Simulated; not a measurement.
# Timings for Be3Te2: PBE, PBE0 and more

Be3Te2 has 5 atoms, and is taken here as neutral and with spin multiplicity 1. A run at the PBE0-D4/def2-TZVP level (157 basis functions) finished in 1.9 s, on 4 threads of an Arm Neoverse V2, building on an earlier run. Every run below took under ten seconds.

Neighbour distances: Be–Te 2.36 Å, Be–Be 2.32 Å. Single points, run with an electronic-structure code. Settings: def2-TZVP (157 functions); no search from other starts; core potential; started from an earlier run. Each one ran with 4 threads of an Arm Neoverse V2.
- PBE-D4: 1.3 s; energy −580.23994 hartree, HOMO–LUMO gap 0.95 eV
- r²SCAN-D4: 3.4 s; energy −580.51310 hartree, HOMO–LUMO gap 1.11 eV
- PBE0-D4: 1.9 s; energy −580.28289 hartree, HOMO–LUMO gap 2.14 eV

No ratio to PBE-D4 is drawn for r²SCAN-D4 or PBE0-D4, because of a start from an earlier run.

The PBE0-D4 run was launched with `dft run in.yaml --threads 4 --pin off --events-out ev --progress --plain --max-ram 3916MiB`.

Each time is the wall time of a single run on a shared host, where other jobs can slow it. The program was a development build of December 2026, and later builds may differ in speed. The results hold for the settings shown, and need not be converged.
